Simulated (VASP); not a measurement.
# Timings for BSi4: PBE and r²SCAN

The system is a crystal of composition BSi4. A run at the r²SCAN level (5 atoms, 12×12×12 k mesh) finished in 15 min in VASP, with 1 MPI rank on an AMD EPYC (Zen 3).

Cell: 5 atoms, space group I4/mmm, edges of 4.889 Å, angles of 95.4°, 95.4° and 144.4°, 12.95 Å³ per atom. Single points with forces and stress, run with VASP 6.6.1. Settings: a 12×12×12 k mesh; no spin polarisation.
- PBE (plane waves to 500 eV with PAW (B, Si)): 1.7 min with 1 MPI rank on an Intel Xeon; no gap, pressure 0.0 GPa, largest force 0.008 eV/Å
- r²SCAN (plane waves to 550 eV with PAW (B, Si); also fields on a grid): 15 min with 1 MPI rank on an AMD EPYC (Zen 3); no gap, pressure −2.1 GPa, largest force 0.144 eV/Å

No cost ratio is given, since the runs differ in hardware and settings. The time of r²SCAN includes a first step with PBE, which took 3.7 min.

Each step of the r²SCAN run was launched with `mpirun -np 1 vasp_std > vasp.out`.

Each time is the wall time of a single run on a shared host, where other jobs can slow it. The results hold for the settings shown, and need not be converged.
